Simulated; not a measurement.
How long does r²SCAN take for B2H2F2?

B2H2F2 has 6 atoms, and is taken here as neutral and with spin multiplicity 1. A run at the r²SCAN-D4/def2-SVP level (66 basis functions) finished in 1.4 s, on 1 thread of an Intel Xeon Platinum 8259CL (Cascade Lake). Every run below took under ten seconds.

Neighbour distances: B–F 1.44 to 1.50 Å, B–H 1.18 Å. Single points, computed with an electronic-structure code. Each one ran with 1 thread of an Intel Xeon Platinum 8259CL (Cascade Lake).

Method     Basis                    Energy (hartree)  HOMO–LUMO gap (eV)  Wall time  Notes
r²SCAN-D4  def2-SVP (66 functions)  −250.20393        3.40                1.4 s      no search from other starts
HF         STO-3G (22 functions)    −245.97928        –                   0.16 s

No cost ratio is given, since the runs differ in settings.

The r²SCAN-D4/def2-SVP run was launched with:
    dft run input.yaml --threads 1 --pin off --max-ram 2610MiB --events-out events.jsonl --progress --plain --runs-dir runs

Times are wall-clock times, each measured once on a host shared with other jobs, which makes it rough. The program was a development build of December 2026, and later builds may differ in speed. Unless noted, its times include a search for a lower state from other starts. The results hold for the settings shown, and need not be converged.
